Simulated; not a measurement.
# What r²SCAN and CCSD(T) cost for C4H5F3Se

C4H5F3Se (SMILES FC(F)(F)C1CC[Se]1) has 13 atoms, and is taken here as neutral and with spin multiplicity 1. A run at the CCSD(T)/def2-SVP level (155 basis functions) took 76 s, on 4 threads of an Arm Neoverse V1. Every run below took under five minutes.

Neighbour distances: C–Se 1.99 to 2.00 Å, C–F 1.34 to 1.35 Å, C–C 1.51 to 1.54 Å, C–H 1.10 Å. Single points, run with an electronic-structure code. Each run used 4 threads of an Arm Neoverse V1.
- MP2 (def2-TZVPP, 335 functions; 16 frozen orbitals): 13 s; energy −2854.39938 hartree, correlation energy −1.67641 hartree
- CCSD(T) (def2-SVP, 155 functions; 16 frozen orbitals): 76 s; energy −2853.28450 hartree, correlation energy −1.40553 hartree

No ratio is drawn from the two times, since the runs differ in settings.

Another geometry was used too. Neighbour distances: C–Se 1.99 Å, C–F 1.34 to 1.35 Å, C–C 1.51 to 1.53 Å, C–H 1.09 Å. Single point, run with an electronic-structure code. Settings: def2-SVP (155 functions); no search from other starts. r²SCAN-D4 took 2.7 s on 4 threads of an Arm Neoverse V1. Result: energy −2855.65532 hartree.

The CCSD(T)/def2-SVP run was launched with `dft run input.yaml --threads 4 --pin off --max-ram 7830MiB --events-out events.jsonl --progress --plain --runs-dir runs`.

Each time is the wall time of a single run on a shared host, where other jobs can slow it. The times of the program are those of a development build of December 2026. Unless noted, its times include a search for a lower state from other starts. Results belong to these settings; their convergence is not shown here.
